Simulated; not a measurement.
# C4H5BCl2O: results and run times by method

C4H5BCl2O (SMILES ClB(Cl)C1=COCC1) has 13 atoms, and is taken here as neutral and with spin multiplicity 1. A run at the CCSD(T)/def2-SVP level (145 basis functions) needed 32 s, on 4 threads of an Arm Neoverse V2. Every run below took under a minute.

Neighbour distances include: B–Cl 1.76 to 1.77 Å, C–O 1.32 to 1.44 Å, C–C 1.36 to 1.54 Å, B–C 1.51 Å. Single points, run with an electronic-structure code. Hardware for each run: 4 threads of an Arm Neoverse V2.

| Method | Basis | Energy (hartree) | Correlation energy (hartree) | Wall time | Notes |
| --- | --- | --- | --- | --- | --- |
| MP2 | def2-TZVPP (340 functions) | −1174.47337 | −1.34705 | 9.9 s | 16 frozen orbitals |
| CCSD(T) | def2-SVP (145 functions) | −1173.68348 | −1.15452 | 32 s | 16 frozen orbitals |

No cost ratio is given, since the runs differ in settings.

Another geometry was used too. Neighbour distances include: B–Cl 1.73 Å, C–O 1.33 to 1.43 Å, C–C 1.35 to 1.54 Å, B–C 1.52 Å. Single point, computed with an electronic-structure code. Settings: def2-SVP (145 functions); no search from other starts. r²SCAN-D4 took 2.1 s on 4 threads of an Arm Neoverse V2. Result: energy −1175.31138 hartree.

The CCSD(T)/def2-SVP run was launched with `dft run input.yaml --threads 4 --pin off --max-ram 7830MiB --events-out events.jsonl --progress --plain --runs-dir runs`.

Each time is the wall time of a single run on a host shared with other jobs, which makes it rough. The program was a development build of December 2026, and later builds may differ in speed. Unless noted, its times include a search for a lower state from other starts. Results belong to these settings; their convergence is not shown here.
